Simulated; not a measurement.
CH3F2OTa at 11 levels of theory: results, times and hardware

CH3F2OTa (SMILES [CH3][Ta](=[O])([F])[F]) has 8 atoms, and is taken here as neutral and with spin multiplicity 1. A run at the CCSD(T)/def2-TZVPP level (222 basis functions) took 2.8 s, on one NVIDIA H100 GPU and 2 threads of an AMD EPYC 7R13 (Zen 3). Every run below took under ten seconds.

Neighbour distances: Ta–F 1.87 Å, Ta–O 1.71 Å, Ta–C 2.14 Å, C–H 1.09 Å. Single points, computed with an electronic-structure code. Settings: core potential.

Method      Basis                       Energy (hartree)  Correlation energy (hartree)  HOMO–LUMO gap (eV)  Dipole (D)  Wall time  Hardware                                            Notes
LDA         def2-TZVPP (222 functions)  −369.93432        –                             5.13                –           1.4 s      2 threads, AMD EPYC 7R13 (Zen 3)
BLYP-D4     def2-TZVPP (222 functions)  −372.17861        –                             5.18                –           2.4 s      2 threads, AMD EPYC 7R13 (Zen 3)
B97M-V      def2-TZVPP (222 functions)  −372.12577        –                             5.79                –           9.5 s      2 threads, AMD EPYC 7R13 (Zen 3)
r²SCAN-D4   def2-TZVPP (222 functions)  −372.11113        –                             5.71                2.55        5.5 s      2 threads, AMD EPYC 7R13 (Zen 3)                    also forces
HSE06-D4    def2-TZVPP (222 functions)  −371.86788        –                             6.75                –           4.0 s      2 threads, AMD EPYC 7R13 (Zen 3)
PBE0-D4     def2-TZVPP (222 functions)  −371.88270        –                             7.54                –           3.3 s      2 threads, AMD EPYC 7R13 (Zen 3)
r²SCAN0-D4  def2-TZVPP (222 functions)  −372.00170        –                             7.86                –           6.5 s      2 threads, AMD EPYC 7R13 (Zen 3)
B2PLYP      def2-TZVPP (222 functions)  −371.92146        –                             –                   –           6.5 s      2 threads, AMD EPYC 7R13 (Zen 3)                    4 frozen orbitals
MP2         def2-QZVPP (399 functions)  −371.57614        −1.46089                      –                   –           3.1 s      1 × NVIDIA H100 + 2 threads, AMD EPYC 7R13 (Zen 3)  4 frozen orbitals
RPA@PBE     def2-TZVPP (222 functions)  −371.98361        −1.97186                      –                   –           7.5 s      2 threads, AMD EPYC 7R13 (Zen 3)                    4 frozen orbitals
CCSD(T)     def2-TZVPP (222 functions)  −371.46909        −1.36925                      –                   –           2.8 s      1 × NVIDIA H100 + 2 threads, AMD EPYC 7R13 (Zen 3)  4 frozen orbitals

With matching settings and hardware, PBE0-D4/def2-TZVPP took about 2.4 times as long as LDA/def2-TZVPP, B2PLYP/def2-TZVPP about 4.6 times and RPA@PBE/def2-TZVPP about 5.3 times. No ratio to LDA/def2-TZVPP is drawn for some of the others, because of different hardware or settings or possibly different loads on the hosts.

The CCSD(T)/def2-TZVPP run was launched with:
    dft run in.yaml --threads 2 --pin off --events-out ev --progress --plain --max-ram 22528MiB --backend cuda --devices 0, --max-vram 18GiB

Each time is the wall time of a single run on a host shared with other jobs, which makes it rough. Other jobs may have used the GPU too. The times of the program are those of a development build of December 2026. Unless noted, its times include a search for a lower state from other starts. Results belong to these settings; their convergence is not shown here.
